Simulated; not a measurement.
# How long does HSE06 take for LaScAs2?

The system is a crystal of composition LaScAs2. A run at the HSE06 level (4 atoms, 4×4×4 k mesh) needed 3.2 min, on 2 threads of an Intel Xeon Platinum 8375C (Ice Lake). Every run below took under five minutes.

Cell: 4 atoms, space group P4/mmm, edges of 4.180, 4.180 and 5.867 Å, angles of 90°, 25.63 Å³ per atom. Single points with forces and stress, run with an electronic-structure code. Settings: no spin polarisation.
- PBE (plane waves to 420 eV with PAW; 4×4×4 mesh): 1.3 s on 4 threads of an Intel Xeon Platinum 8259CL (Cascade Lake); no gap, pressure −0.1 GPa
- r²SCAN (plane waves to 500 eV with PAW; 6×6×4 mesh; also bands on a path): 11 s on 2 threads of an Intel Xeon Platinum 8375C (Ice Lake); no gap, pressure 0.0 GPa
- HSE06 (plane waves to 420 eV with PAW; 4×4×4 mesh; also bands on a path): 3.2 min on 2 threads of an Intel Xeon Platinum 8375C (Ice Lake); no gap, pressure −0.6 GPa

No ratio to PBE is drawn for r²SCAN or HSE06, since the runs differ in hardware and settings.

Starting cell: 4 atoms, space group P4/mmm, edges of 4.182, 4.182 and 5.863 Å, angles of 90°, 25.63 Å³ per atom. Relaxation of cell and atoms, run with an electronic-structure code. Settings: plane waves to 500 eV with PAW; a 6×6×4 k mesh; no spin polarisation. r²SCAN took 25 s on 2 threads of an Intel Xeon Platinum 8375C (Ice Lake). Result: relaxed volume 25.63 Å³/atom, no gap.

The HSE06 run was launched with `dft run input.yaml --threads 2 --pin off --max-ram 2211MiB --backend cpu --events-out ev --progress --plain --runs-dir out`.

Times are wall-clock times, each measured once on a host shared with other jobs, which makes it rough. The program was a development build of December 2026, and later builds may differ in speed. Results belong to these settings; their convergence is not shown here.
